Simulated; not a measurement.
Timings for Ge2Si2: PBE, CCSD(T) and more

Ge2Si2 has 4 atoms, and is taken here as neutral and with spin multiplicity 5, which need not be its ground state. A run at the CCSD(T)/def2-TZVPP level (180 basis functions) needed 41 s, on 4 threads of an Arm Neoverse V2, building on an earlier run. Every run below took under a minute.

Neighbour distances: Ge–Si 2.43 Å. Single points, run with an electronic-structure code. Settings: unrestricted; no search from other starts. Each run used 4 threads of an Arm Neoverse V2.

Method     Basis                       Energy (hartree)  Correlation energy (hartree)  Wall time  Notes
PBE-D4     def2-TZVP (170 functions)   −4732.00029       –                             4.4 s      started from an earlier run
r²SCAN-D4  def2-TZVP (170 functions)   −4732.82953       –                             11 s       started from an earlier run
HF         6-31G (80 functions)        −4727.72277       –                             1.7 s
B3LYP-D4   def2-TZVP (170 functions)   −4733.02773       –                             11 s       started from an earlier run
BHLYP-D4   def2-TZVP (170 functions)   −4732.85256       –                             11 s       started from an earlier run
PBE0-D4    def2-TZVP (170 functions)   −4732.14027       –                             11 s       started from an earlier run
MP2        def2-TZVP (170 functions)   −4729.12926       −0.63073                      6.5 s      28 frozen orbitals; started from an earlier run
CCSD(T)    def2-TZVPP (180 functions)  −4729.18900       −0.69028                      41 s       28 frozen orbitals; started from an earlier run

No ratio to PBE-D4/def2-TZVP is drawn for the higher levels, because of different settings or a start from an earlier run. ⟨S²⟩ of the unrestricted determinant reaches 6.22, against 6.00 for a pure spin state.

The CCSD(T)/def2-TZVPP run was launched with:
    dft run in.yaml --threads 4 --pin off --events-out ev --progress --plain --max-ram 4787MiB

Times are wall-clock times, each measured once on a host shared with other jobs, which makes it rough. The program was a development build of December 2026, and later builds may differ in speed. The results hold for the settings shown, and need not be converged.
